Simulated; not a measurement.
# C8H4N2 at 3 levels of theory: results, times and hardware

C8H4N2 (SMILES C#Cc1cncnc1C#C) has 14 atoms, and is taken here as neutral and with spin multiplicity 1. A run at the CCSD(T)/def2-SVP level (160 basis functions) needed 3.1 min, on 2 threads of an Intel Xeon at 2.5 GHz (Skylake/Cascade Lake). Every run below took under five minutes.

Neighbour distances: C–N 1.33 to 1.34 Å, C–C 1.21 to 1.43 Å, C–H 1.07 to 1.10 Å. Single points, run with an electronic-structure code. Hardware for each run: 2 threads of an Intel Xeon at 2.5 GHz (Skylake/Cascade Lake).

| Method | Basis | Energy (hartree) | Correlation energy (hartree) | Wall time | Notes |
| --- | --- | --- | --- | --- | --- |
| MP2 | def2-TZVPP (366 functions) | −415.77567 | −1.59606 | 71 s | 10 frozen orbitals |
| CCSD(T) | def2-SVP (160 functions) | −415.13189 | −1.41616 | 3.1 min | 10 frozen orbitals |

No ratio is drawn from the two times, since the runs differ in settings.

Another geometry was used too. Neighbour distances: C–N 1.32 to 1.33 Å, C–C 1.20 to 1.42 Å, C–H 1.05 to 1.08 Å. Single point, computed with an electronic-structure code. Settings: def2-SVP (160 functions); no search from other starts. r²SCAN-D4 took 6.9 s on 2 threads of an Intel Xeon at 2.5 GHz (Skylake/Cascade Lake). Result: energy −416.06068 hartree, HOMO–LUMO gap 3.43 eV.

The CCSD(T)/def2-SVP run was launched with `dft run input.yaml --threads 2 --pin off --max-ram 5220MiB --events-out events.jsonl --progress --plain --runs-dir runs`.

Each time is the wall time of a single run on a shared host, where other jobs can slow it. The program was a development build of December 2026, and later builds may differ in speed. Unless noted, its times include a search for a lower state from other starts. The results hold for the settings shown, and need not be converged.
